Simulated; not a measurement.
# Timings for C3H6ClK: HF and r²SCAN

C3H6ClK has 11 atoms, and is taken here as neutral and with spin multiplicity 1. A run at the r²SCAN-D4/def2-SVP level (114 basis functions) took 2.8 s, on 2 threads of an Arm Neoverse V1. Every run below took under ten seconds.

Neighbour distances include: K–Cl 2.74 Å, K–C 2.52 Å, C–Cl 1.82 Å, C–C 1.32 Å. No bond of normal length joins CH4 and C2H2ClK, which come within 2.82 Å. Single points, computed with an electronic-structure code. Each run used 2 threads of an Arm Neoverse V1.

| Method | Basis | Energy (hartree) | Wall time | Notes |
| --- | --- | --- | --- | --- |
| r²SCAN-D4 | def2-SVP (114 functions) | −1177.56007 | 2.8 s | no search from other starts |
| HF | STO-3G (43 functions) | −1163.29506 | 0.20 s |  |

No ratio is drawn from the two times, since the runs differ in settings.

The r²SCAN-D4/def2-SVP run was launched with `dft run input.yaml --threads 2 --pin off --max-ram 4350MiB --events-out events.jsonl --progress --plain --runs-dir runs`.

Each time is the wall time of a single run on a host shared with other jobs, which makes it rough. The program was a development build of December 2026, and later builds may differ in speed. Unless noted, its times include a search for a lower state from other starts. The results hold for the settings shown, and need not be converged.
